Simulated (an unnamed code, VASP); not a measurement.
ZnSnCl4 at 2 levels of theory: results, times and hardware

The system is a crystal of composition ZnSnCl4. A relaxation of cell and atoms at the r²SCAN+rVV10 level (6 atoms, 6×6×6 k mesh) finished in 2.9 min in the unnamed code, on 2 threads of an Arm Neoverse V2.

Starting cell: 6 atoms, space group R-3m, edges of 6.951 Å, angles of 42.8°, 23.45 Å³ per atom. Relaxation of cell and atoms, computed with the unnamed code. Further output: fields on a grid. Settings: plane waves to 500 eV with PAW; a 6×6×6 k mesh; no spin polarisation. r²SCAN+rVV10 took 2.9 min on 2 threads of an Arm Neoverse V2. Result: relaxed volume 23.42 Å³/atom, gap 2.93 eV.

The cell is the same as at the start above. Single point with forces, stress and fields on a grid, run with VASP 6.6.1. Settings: plane waves to 500 eV with PAW (Cl, Sn_d, Zn); a 6×6×6 k mesh; no spin polarisation; PBEsol with 1 MPI rank on an AMD EPYC (Zen 5). Result: gap 2.50 eV, pressure 0.0 GPa, largest force 0.023 eV/Å.

The r²SCAN+rVV10 run was launched with:
    dft run input.yaml --threads 2 --pin off --max-ram 2211MiB --backend cpu --events-out ev --progress --plain --runs-dir out

Each time is the wall time of a single run on a shared host, where other jobs can slow it. The unnamed code was a development build of December 2026, and later builds may differ in speed. Gaps are read on the k mesh, which can miss the band edges. The results hold for the settings shown, and need not be converged.
